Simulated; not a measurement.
The cost of calculations on WH4OClF3

WH4OClF3 has 10 atoms, and is taken here as neutral and with spin multiplicity 1. A geometry optimisation at the B3LYP-D4/def2-SVP level (126 basis functions) took 30 s, on 4 threads of an AMD EPYC 7R43 (Zen 3). Every run below took under five minutes.

Neighbour distances at the start include: W–F 1.86 to 1.91 Å, W–O 1.83 Å, W–H 1.68 Å, Cl–H 1.33 Å. No bond of normal length joins WH3OF3 and HCl, which come within 2.12 Å. Geometry optimisation, computed with an electronic-structure code. Settings: def2-SVP (126 functions); core potential. B3LYP-D4 took 30 s on 4 threads of an AMD EPYC 7R43 (Zen 3). Result: energy −904.20679 hartree, dipole 3.92 D.

Neighbour distances at the start include: W–F 1.84 to 1.91 Å, W–O 1.86 Å, W–H 1.68 to 1.70 Å, Cl–H 1.32 Å. No bond of normal length joins WH3OF3 and HCl, which come within 1.87 Å. Geometry optimisation, computed with an electronic-structure code. Settings: def2-SVP (126 functions); core potential. HF took 72 s on 2 threads of an Arm Neoverse V2. Result: energy −901.03930 hartree, dipole 1.55 D.

The B3LYP-D4 run was launched with:
    dft run input.yaml --threads 4 --pin off --max-ram 5120MiB --backend cpu --events-out ev --progress --plain --runs-dir out

Times are wall-clock times, each measured once on a shared host, where other jobs can slow it. The times of the program are those of a development build of December 2026. Unless noted, its times include a search for a lower state from other starts. Results belong to these settings; their convergence is not shown here.
